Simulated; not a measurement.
# How long does r²SCAN take for C3H11AlS?

C3H11AlS has 16 atoms, and is taken here as neutral and with spin multiplicity 1. A run at the r²SCAN-D4/def2-SVP level (133 basis functions) needed 3.3 s, on 2 threads of an Arm Neoverse V1.

Neighbour distances include: C–S 1.83 Å, C–C 1.52 Å, S–H 1.33 Å, Al–H 1.56 Å. No bond of normal length joins C3H8S and AlH3, which come within 2.29 Å. Single points, run with an electronic-structure code. Each one ran with 2 threads of an Arm Neoverse V1.

| Method | Basis | Energy (hartree) | HOMO–LUMO gap (eV) | Wall time | Notes |
| --- | --- | --- | --- | --- | --- |
| r²SCAN-D4 | def2-SVP (133 functions) | −761.09476 | 4.93 | 3.3 s | no search from other starts |
| HF | STO-3G (44 functions) | −750.76118 | – | 0.24 s |  |

No ratio is drawn from the two times, since the runs differ in settings.

The r²SCAN-D4/def2-SVP run was launched with `dft run input.yaml --threads 2 --pin off --max-ram 6090MiB --events-out events.jsonl --progress --plain --runs-dir runs`.

Times are wall-clock times, each measured once on a shared host, where other jobs can slow it. The program was a development build of December 2026, and later builds may differ in speed. Unless noted, its times include a search for a lower state from other starts. Results belong to these settings; their convergence is not shown here.
